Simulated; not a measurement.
# Timings for C4H5N: BLYP, CCSD(T) and more

C4H5N (SMILES C=C=CN=C) has 10 atoms, and is taken here as neutral and with spin multiplicity 1. A run at the CCSD(T)/def2-TZVPP level (225 basis functions) needed 2.3 min, on 2 threads of an Arm Neoverse V2. Every run below took under five minutes.

Neighbour distances: C–N 1.27 to 1.39 Å, C–C 1.30 to 1.31 Å, C–H 1.09 to 1.10 Å. Single points, computed with an electronic-structure code. Each one ran with 2 threads of an Arm Neoverse V2.

| Method | Basis | Energy (hartree) | Correlation energy (hartree) | HOMO–LUMO gap (eV) | Dipole (D) | Wall time | Notes |
| --- | --- | --- | --- | --- | --- | --- | --- |
| BLYP-D4 | def2-TZVPP (225 functions) | −210.11164 | – | 4.04 | – | 2.6 s |  |
| revPBE-D4 | def2-TZVPP (225 functions) | −210.13809 | – | 4.06 | – | 2.6 s |  |
| B97M-V | def2-TZVPP (225 functions) | −210.16685 | – | 4.47 | – | 9.5 s |  |
| r²SCAN-D4 | def2-TZVPP (225 functions) | −210.04387 | – | 4.38 | 1.27 | 5.5 s | also forces |
| HSE06-D4 | def2-TZVPP (225 functions) | −209.90471 | – | 5.28 | – | 3.3 s |  |
| PBE0-D4 | def2-TZVPP (225 functions) | −209.91661 | – | 6.05 | – | 3.0 s |  |
| r²SCAN0-D4 | def2-TZVPP (225 functions) | −210.01382 | – | 6.26 | – | 6.0 s |  |
| B2PLYP | def2-TZVPP (225 functions) | −209.98648 | – | – | – | 7.0 s | 5 frozen orbitals |
| MP2 | def2-QZVPP (435 functions) | −209.70312 | −0.87768 | – | – | 25 s | 5 frozen orbitals |
| RPA@PBE | def2-TZVPP (225 functions) | −210.10052 | −1.33479 | – | – | 6.5 s | 5 frozen orbitals |
| CCSD(T) | def2-TZVPP (225 functions) | −209.71473 | −0.89839 | – | – | 2.3 min | 5 frozen orbitals |

On like hardware and at like settings, B2PLYP/def2-TZVPP took about 2.7 times as long as BLYP-D4/def2-TZVPP, RPA@PBE/def2-TZVPP about 2.5 times and CCSD(T)/def2-TZVPP about 53 times. No ratio to BLYP-D4/def2-TZVPP is drawn for r²SCAN-D4/def2-TZVPP or MP2/def2-QZVPP, since the runs differ in settings.

The CCSD(T)/def2-TZVPP run was launched with `dft run in.yaml --threads 2 --pin off --events-out ev --progress --plain --max-ram 4352MiB`.

Each time is the wall time of a single run on a shared host, where other jobs can slow it. The times of the program are those of a development build of December 2026. Unless noted, its times include a search for a lower state from other starts. Results belong to these settings; their convergence is not shown here.
